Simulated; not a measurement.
# C2H6BLi at 2 levels of theory: results, times and hardware

C2H6BLi has 10 atoms, and is taken here as neutral and with spin multiplicity 1. A run at the CCSD(T)/def2-TZVP level (143 basis functions) took 42 s, on 1 thread of an Intel Xeon at 2.5 GHz (Skylake/Cascade Lake). Every run below took under a minute.

Neighbour distances include: C–C 1.36 Å, B–C 1.62 Å, Li–C 2.15 to 2.35 Å, Li–B 1.98 Å. Single points, computed with an electronic-structure code. Each one ran with 1 thread of an Intel Xeon at 2.5 GHz (Skylake/Cascade Lake).
- PBE0 (def2-TZVPD, 182 functions; also forces): 12 s; energy −112.06905 hartree, HOMO–LUMO gap 6.19 eV, dipole 5.04 D
- CCSD(T) (def2-TZVP, 143 functions; 3 frozen orbitals): 42 s; energy −111.94640 hartree, correlation energy −0.56175 hartree

No ratio is drawn from the two times, since the runs differ in settings.

The CCSD(T)/def2-TZVP run was launched with `dft run input.yaml --threads 1 --pin off --max-ram 2610MiB --events-out events.jsonl --progress --plain --runs-dir runs`.

Each time is the wall time of a single run on a shared host, where other jobs can slow it. The times of the program are those of a development build of December 2026. Unless noted, its times include a search for a lower state from other starts. Results belong to these settings; their convergence is not shown here.
